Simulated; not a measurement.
# C6H9NO: results and run times by method

C6H9NO (SMILES NC1=CCCC(O)=C1) has 17 atoms, and is taken here as neutral and with spin multiplicity 1. A run at the CCSD(T)/def2-SVP level (157 basis functions) took 2.4 min, on 2 threads of an Intel Xeon at 2.5 GHz (Skylake/Cascade Lake). Every run below took under five minutes.

Neighbour distances include: C–O 1.36 Å, C–N 1.40 Å, C–C 1.36 to 1.53 Å, O–H 0.98 Å. Single points, computed with an electronic-structure code. Each run used 2 threads of an Intel Xeon at 2.5 GHz (Skylake/Cascade Lake).
- MP2 (def2-TZVPP, 374 functions; 8 frozen orbitals): 51 s; energy −363.28887 hartree, correlation energy −1.42380 hartree
- CCSD(T) (def2-SVP, 157 functions; 8 frozen orbitals): 2.4 min; energy −362.72176 hartree, correlation energy −1.26433 hartree

No cost ratio is given, since the runs differ in settings.

Another geometry was used too. Neighbour distances include: C–O 1.36 Å, C–N 1.39 Å, C–C 1.33 to 1.53 Å, O–H 0.97 Å. Single point, run with an electronic-structure code. Settings: def2-SVP (157 functions); no search from other starts. r²SCAN-D4 took 6.6 s on 2 threads of an Intel Xeon at 2.5 GHz (Skylake/Cascade Lake). Result: energy −363.53293 hartree, HOMO–LUMO gap 3.57 eV.

The CCSD(T)/def2-SVP run was launched with `dft run input.yaml --threads 2 --pin off --max-ram 5220MiB --events-out events.jsonl --progress --plain --runs-dir runs`.

Each time is the wall time of a single run on a host shared with other jobs, which makes it rough. The program was a development build of December 2026, and later builds may differ in speed. Unless noted, its times include a search for a lower state from other starts. The results hold for the settings shown, and need not be converged.
